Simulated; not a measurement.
How long does PBE0 take for AlSiPH2F?

AlSiPH2F (SMILES [F][Al+][P]=[SiH2]) has 6 atoms, and is taken here with a charge of +1 and with spin multiplicity 3, which need not be its ground state. A run at the PBE0/def2-TZVPD level (187 basis functions) finished in 70 s, on 1 thread of an AMD EPYC (Zen 3). Every run below took under five minutes.

Neighbour distances: Si–P 2.15 Å, Al–P 2.47 Å, Al–F 1.64 Å, Si–H 1.46 Å. Single points, run with an electronic-structure code. Settings: unrestricted. Each run used 1 thread of an AMD EPYC (Zen 3).

Method     Basis                    Energy (hartree)  Wall time  Notes
r²SCAN-D4  def2-SVP (78 functions)  −973.55792        9.6 s      no search from other starts
HF         STO-3G (34 functions)    −960.54443        1.3 s

No ratio is drawn from the two times, since the runs differ in settings.

Another geometry was used too. Neighbour distances: Si–P 2.12 Å, Al–P 2.22 Å, Al–F 1.63 Å, Si–H 1.48 Å. Single point, run with an electronic-structure code. Settings: def2-TZVPD (187 functions); unrestricted. PBE0 took 70 s on 1 thread of an AMD EPYC (Zen 3). Result: energy −973.61565 hartree.

The PBE0/def2-TZVPD run was launched with:
    dft run input.yaml --threads 1 --pin off --max-ram 2610MiB --events-out events.jsonl --progress --plain --runs-dir runs

Times are wall-clock times, each measured once on a host shared with other jobs, which makes it rough. The times of the program are those of a development build of December 2026. Unless noted, its times include a search for a lower state from other starts. The results hold for the settings shown, and need not be converged.
